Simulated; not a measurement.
# Timings for Sr2TeSe: PBE, G₀W₀@PBE and more

The system is a crystal of composition Sr2TeSe. A run at the G₀W₀@PBE level (4 atoms, 4×4×2 k mesh) took 3.0 min, on 2 threads of an Intel Xeon 6975P-C (Granite Rapids). Every run below took under five minutes.

Cell: 4 atoms, space group P4/mmm, edges of 4.601, 4.601 and 6.507 Å, angles of 90°, 34.44 Å³ per atom. Single points, computed with an electronic-structure code. Settings: no spin polarisation. Hardware for each run: 2 threads of an Intel Xeon 6975P-C (Granite Rapids).

| Method | Basis | k mesh | Gap (eV) | Pressure (GPa) | Wall time | Notes |
| --- | --- | --- | --- | --- | --- | --- |
| PBE | PAW, 420 eV | 6×6×4 | 1.92 | 0.3 | 4.6 s | also forces, stress and bands on a path |
| r²SCAN | PAW, 500 eV | 6×6×4 | 2.34 | 0.0 | 5.5 s | also forces, stress and bands on a path |
| HSE06 | PAW, 420 eV | 4×4×4 | 2.70 | −0.1 | 80 s | also forces, stress and bands on a path |
| PBE0 | PAW, 420 eV | 4×4×4 | 3.37 | −0.1 | 2.4 min | also forces, stress, bands on a path and fields on a grid |
| G₀W₀@PBE | PAW, 420 eV | 4×4×2 | 3.09 | – | 3.0 min | 411 empty bands; screening to 120 eV; contour deformation |

No ratio to PBE is drawn for the higher levels, since the runs differ in settings. The 3.09 eV of G₀W₀@PBE is a quasiparticle gap; its starting point has 1.92 eV.

Starting cell: 4 atoms, space group P4/mmm, edges of 4.614, 4.614 and 6.526 Å, angles of 90°, 34.72 Å³ per atom. Relaxation of cell and atoms, computed with an electronic-structure code. Further output: fields on a grid. Settings: plane waves to 500 eV with PAW; a 6×6×4 k mesh; no spin polarisation. r²SCAN took 18 s on 2 threads of an Intel Xeon 6975P-C (Granite Rapids). Result: relaxed volume 34.44 Å³/atom, gap 2.34 eV.

The G₀W₀@PBE run was launched with `dft run input.yaml --threads 2 --pin off --max-ram 2211MiB --backend cpu --events-out ev --progress --plain --runs-dir out`.

Times are wall-clock times, each measured once on a shared host, where other jobs can slow it. The times of the program are those of a development build of December 2026. Gaps are read on the k mesh, which can miss the band edges. Results belong to these settings; their convergence is not shown here.
